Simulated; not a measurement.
# How long does PBE0 take for CuP2H6?

CuP2H6 has 9 atoms, and is taken here with a charge of +1 and with spin multiplicity 3, which need not be its ground state. A run at the PBE0-D4/def2-TZVP level (155 basis functions) finished in 20 s, on 4 threads of an Arm Neoverse V1.

Neighbour distances: Cu–P 2.24 Å, P–H 1.43 Å. Single points, run with an electronic-structure code. Settings: def2-TZVP (155 functions); unrestricted; no search from other starts. Each run used 4 threads of an Arm Neoverse V1.
- PBE-D4 (started from an earlier run): 5.5 s; energy −2325.90949 hartree
- r²SCAN-D4 (started from an earlier run): 16 s; energy −2326.41489 hartree
- PBE0-D4: 20 s; energy −2325.97130 hartree

No ratio to PBE-D4 is drawn for r²SCAN-D4 or PBE0-D4, because of different settings or a start from an earlier run.

The PBE0-D4 run was launched with `dft run in.yaml --threads 4 --pin off --events-out ev --progress --plain --max-ram 3916MiB`.

Each time is the wall time of a single run on a shared host, where other jobs can slow it. The program was a development build of December 2026, and later builds may differ in speed. The results hold for the settings shown, and need not be converged.
